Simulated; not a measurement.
# The cost of calculations on CH2AlGe

CH2AlGe (SMILES [Al][CH]=[GeH]) has 5 atoms, and is taken here as neutral and with spin multiplicity 2. A run at the r²SCAN-D4/def2-SVP level (74 basis functions) finished in 6.0 s, on 1 thread of an Arm Neoverse V2. Every run below took under ten seconds.

Neighbour distances: Ge–C 1.97 Å, Al–C 1.91 Å, Ge–H 1.66 Å, C–H 1.10 Å. Single points, computed with an electronic-structure code. Settings: unrestricted. Each run used 1 thread of an Arm Neoverse V2.

| Method | Basis | Energy (hartree) | Wall time | Notes |
| --- | --- | --- | --- | --- |
| r²SCAN-D4 | def2-SVP (74 functions) | −2358.19035 | 6.0 s | no search from other starts |
| HF | STO-3G (34 functions) | −2329.16251 | 1.2 s |  |

No cost ratio is given, since the runs differ in settings. ⟨S²⟩ of the unrestricted determinant reaches 1.00, against 0.75 for a pure spin state.

The r²SCAN-D4/def2-SVP run was launched with `dft run input.yaml --threads 1 --pin off --max-ram 2610MiB --events-out events.jsonl --progress --plain --runs-dir runs`.

Times are wall-clock times, each measured once on a host shared with other jobs, which makes it rough. The times of the program are those of a development build of December 2026. Unless noted, its times include a search for a lower state from other starts. Results belong to these settings; their convergence is not shown here.
